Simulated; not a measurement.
How long does B2PLYP take for C6H6Ag?

C6H6Ag has 13 atoms, and is taken here with a charge of +1 and with spin multiplicity 1. A run at the B2PLYP/def2-TZVPP level finished in 15 s, on 4 threads of an Intel Xeon Platinum 8259CL (Cascade Lake). Every run below took under a minute.

Neighbour distances: Ag–C 2.28 to 2.66 Å, C–C 1.39 to 1.41 Å, C–H 1.08 to 1.09 Å. Single points, computed with an electronic-structure code. Settings: def2-TZVPP; core potential. Hardware for each run: 4 threads of an Intel Xeon Platinum 8259CL (Cascade Lake).

Method     Energy (hartree)  Wall time  Notes
LDA        −376.66354        3.0 s
PBE-D4     −378.79712        4.4 s
r²SCAN-D4  −378.99710        7.0 s
B3LYP-D4   −379.16228        6.2 s
PBE0-D4    −378.80899        6.2 s
ωB97M-V    −378.92305        18 s
B2PLYP     −378.79170        15 s       6 frozen orbitals

At the same numerical settings on the same kind of machine, r²SCAN-D4 took about 1.6 times as long as PBE-D4, ωB97M-V about 4.0 times and B2PLYP about 3.4 times.

The B2PLYP run was launched with:
    dft run input.yaml --threads 4 --pin off --max-ram 10240MiB --backend cpu --events-out ev --progress --plain --runs-dir out

Times are wall-clock times, each measured once on a shared host, where other jobs can slow it. The program was a development build of December 2026, and later builds may differ in speed. Unless noted, its times include a search for a lower state from other starts. Results belong to these settings; their convergence is not shown here.
